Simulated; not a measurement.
# InSiPH3 at 3 levels of theory: results, times and hardware

InSiPH3 (SMILES P[SiH][In]) has 6 atoms, and is taken here as neutral and with spin multiplicity 2. A run at the CCSD(T)/def2-SVP level (77 basis functions) took 15 s, on 1 thread of an Arm Neoverse V1.

Neighbour distances: In–Si 2.75 Å, Si–P 2.37 Å, P–H 1.44 Å, Si–H 1.53 Å. Single points, run with an electronic-structure code. Settings: unrestricted; core potential. Each one ran with 1 thread of an Arm Neoverse V1.
- MP2 (def2-TZVPP, 176 functions; 14 frozen orbitals): 17 s; energy −821.15661 hartree, correlation energy −0.53216 hartree
- CCSD(T) (def2-SVP, 77 functions; 14 frozen orbitals): 15 s; energy −820.73502 hartree, correlation energy −0.33517 hartree

No cost ratio is given, since the runs differ in settings.

Another geometry was used too. Neighbour distances: In–Si 2.72 Å, Si–P 2.29 Å, P–H 1.41 to 1.42 Å, Si–H 1.49 Å. Single point, run with an electronic-structure code. Settings: def2-SVP (77 functions); unrestricted; no search from other starts; core potential. r²SCAN-D4 took 5.7 s on 1 thread of an Arm Neoverse V1. Result: energy −822.56857 hartree.

The CCSD(T)/def2-SVP run was launched with `dft run input.yaml --threads 1 --pin off --max-ram 2610MiB --events-out events.jsonl --progress --plain --runs-dir runs`.

Each time is the wall time of a single run on a host shared with other jobs, which makes it rough. The times of the program are those of a development build of December 2026. Unless noted, its times include a search for a lower state from other starts. The results hold for the settings shown, and need not be converged.
